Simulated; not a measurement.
# Timings for C3H6Zn: LDA, CCSD(T) and more

C3H6Zn has 10 atoms, and is taken here as neutral and with spin multiplicity 1. A run at the CCSD(T)/def2-TZVPP level (241 basis functions) took 1.8 min, on 4 threads of an Arm Neoverse V1. Every run below took under five minutes.

Neighbour distances: C–C 1.33 to 1.49 Å, C–H 1.08 to 1.10 Å. No bond of normal length joins C3H6 and Zn, which come within 3.48 Å. Single points, run with an electronic-structure code. Each one ran with 4 threads of an Arm Neoverse V1.

| Method | Basis | Energy (hartree) | Correlation energy (hartree) | HOMO–LUMO gap (eV) | Dipole (D) | Wall time | Notes |
| --- | --- | --- | --- | --- | --- | --- | --- |
| LDA | def2-TZVPP (241 functions) | −1893.31559 | – | 4.47 | – | 1.3 s |  |
| BLYP-D4 | def2-TZVPP (241 functions) | −1897.39154 | – | 4.44 | – | 2.2 s |  |
| B97M-V | def2-TZVPP (241 functions) | −1896.99355 | – | 4.40 | – | 8.5 s |  |
| r²SCAN-D4 | def2-TZVPP (241 functions) | −1897.24778 | – | 4.88 | 0.66 | 4.4 s | also forces |
| BHLYP-D4 | def2-TZVPP (241 functions) | −1897.23738 | – | 7.10 | – | 2.9 s |  |
| HSE06-D4 | def2-TZVPP (241 functions) | −1896.93952 | – | 5.05 | – | 3.2 s |  |
| PBE0-D4 | def2-TZVPP (241 functions) | −1896.94902 | – | 5.81 | – | 2.9 s |  |
| PBE-QIDH | def2-TZVPP (241 functions) | −1896.67251 | – | – | – | 6.0 s | 12 frozen orbitals |
| MP2 | aug-pcseg-2 (357 functions) | −1896.13639 | −1.20903 | – | – | 36 s | 8 frozen orbitals; also forces |
| RPA@PBE | def2-TZVPP (241 functions) | −1896.34914 | −1.48461 | – | – | 7.0 s | 12 frozen orbitals |
| CCSD(T) | def2-TZVPP (241 functions) | −1895.95551 | −1.03153 | – | – | 1.8 min | 12 frozen orbitals |

On like hardware and at like settings, PBE-QIDH/def2-TZVPP took about 4.6 times as long as LDA/def2-TZVPP, RPA@PBE/def2-TZVPP about 5.4 times and CCSD(T)/def2-TZVPP about 84 times. No ratio to LDA/def2-TZVPP is drawn for r²SCAN-D4/def2-TZVPP or MP2/aug-pcseg-2, since the runs differ in settings.

The CCSD(T)/def2-TZVPP run was launched with `dft run in.yaml --threads 4 --pin off --events-out ev --progress --plain --max-ram 10444MiB`.

Each time is the wall time of a single run on a host shared with other jobs, which makes it rough. The times of the program are those of a development build of December 2026. Unless noted, its times include a search for a lower state from other starts. The results hold for the settings shown, and need not be converged.
